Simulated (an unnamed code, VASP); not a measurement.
# Timings for LuC2: PBE, HSE06 and more

The system is a crystal of composition LuC2. A run at the HSE06 level (3 atoms, 8×8×8 k mesh) took 1.7 min in the unnamed code, on 2 threads of an Arm Neoverse V2.

Cell: 3 atoms, space group I4/mmm, edges of 3.938 Å, angles of 126.1°, 126.1° and 79.7°, 12.84 Å³ per atom. Single points with forces, stress and populations, computed with the unnamed code. Settings: no spin polarisation.
- PBE (all-electron LAPW; 14×14×14 mesh; also bands on a path): 5.0 min on 1 thread of an Arm Neoverse V1; no gap, pressure 7.1 GPa, largest force 0.624 eV/Å
- r²SCAN (plane waves to 500 eV with PAW; 14×14×14 mesh; also fields on a grid): 19 s on 2 threads of an Arm Neoverse V2; no gap, pressure −2.1 GPa, largest force 0.389 eV/Å
- HSE06 (plane waves to 420 eV with PAW; 8×8×8 mesh; also fields on a grid): 1.7 min on 2 threads of an Arm Neoverse V2; no gap, pressure −1.2 GPa, largest force 0.774 eV/Å

No ratio to PBE is drawn for r²SCAN or HSE06, since the runs differ in hardware and settings.

Starting cell: 3 atoms, space group I4/mmm, edges of 3.529, 3.529 and 3.908 Å, angles of 63.2°, 63.2° and 90°, 12.49 Å³ per atom. Relaxation of cell and atoms, computed with VASP 6.6.1. Settings: plane waves to 660 eV with PAW (C, Lu); a 9×9×9 k mesh; no spin polarisation; r²SCAN. Result: relaxed volume 12.77 Å³/atom, no gap.

r²SCAN includes a first relaxation with PBE.

The HSE06 run was launched with `dft run input.yaml --threads 2 --pin off --max-ram 2662MiB --backend cpu --events-out ev --progress --plain --runs-dir out`.

Each time is the wall time of a single run on a host shared with other jobs, which makes it rough. The times of the unnamed code are those of a development build of December 2026. Results belong to these settings; their convergence is not shown here.
